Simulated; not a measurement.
Sc2SiS at 2 levels of theory: results, times and hardware

The system is a crystal of composition Sc2SiS. A run at the r²SCAN level (8 atoms, 8×8×4 k mesh) finished in 2.7 min, on 1 thread of an Intel Xeon at 2.5 GHz (Skylake/Cascade Lake). Every run below took under five minutes.

Cell: 8 atoms, space group Pmma, edges of 3.664, 3.741 and 11.734 Å, angles of 90°, 20.10 Å³ per atom. Single points with forces and stress, computed with an electronic-structure code. Settings: no spin polarisation. Each one ran with 1 thread of an Intel Xeon at 2.5 GHz (Skylake/Cascade Lake).

Method  Basis        k mesh  Gap (eV)  Pressure (GPa)  Largest force (eV/Å)  Wall time
PBE     PAW, 420 eV  6×6×2   none      0.0             0.048                 34 s
r²SCAN  PAW, 500 eV  8×8×4   none      −0.5            0.021                 2.7 min

No ratio is drawn from the two times, since the runs differ in settings.

The r²SCAN run was launched with:
    dft run input.yaml --threads 1 --pin off --max-ram 2560MiB --backend cpu --events-out ev --progress --plain --runs-dir out

Each time is the wall time of a single run on a shared host, where other jobs can slow it. The times of the program are those of a development build of December 2026. The results hold for the settings shown, and need not be converged.
